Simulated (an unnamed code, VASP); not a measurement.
The cost of calculations on CaCu2S2

The system is a crystal of composition CaCu2S2. A run at the HSE06 level (5 atoms, 3×3×2 k mesh) finished in 15 min in VASP, with 1 MPI rank on an Intel Xeon.

Cell: 5 atoms, space group P-3m1, edges of 3.958, 3.958 and 6.552 Å, angles of 90°, 90° and 60°, 17.78 Å³ per atom. Single points with forces and stress, run with VASP 6.6.1. Settings: no spin polarisation.

Method  Basis                       k mesh  Gap (eV)  Pressure (GPa)  Largest force (eV/Å)  Wall time  Hardware                      Notes
PBE     PAW (Ca_sv, Cu, S), 600 eV  8×8×4   1.05      −1.4            0.279                 3.8 min    1 MPI rank, AMD EPYC (Zen 5)  also fields on a grid
HSE06   PAW (Ca_sv, Cu, S), 520 eV  3×3×2   2.37      −1.3            0.059                 15 min     1 MPI rank, Intel Xeon

No cost ratio is given, since the runs differ in hardware and settings. The time of HSE06 includes a first step with PBE, which took 22 s.

Starting cell: 5 atoms, space group P-3m1, edges of 3.940, 3.940 and 6.523 Å, angles of 90°, 90° and 120°, 17.54 Å³ per atom. Relaxation at fixed volume, computed with the unnamed code. Settings: plane waves to 500 eV with PAW; an 8×8×6 k mesh; no spin polarisation. r²SCAN result: gap 1.52 eV.

Each step of the HSE06 run was launched with:
    mpirun -np 1 vasp_std > vasp.out

Times are wall-clock times, each measured once on a shared host, where other jobs can slow it. Gaps are read on the k mesh, which can miss the band edges. Results belong to these settings; their convergence is not shown here.
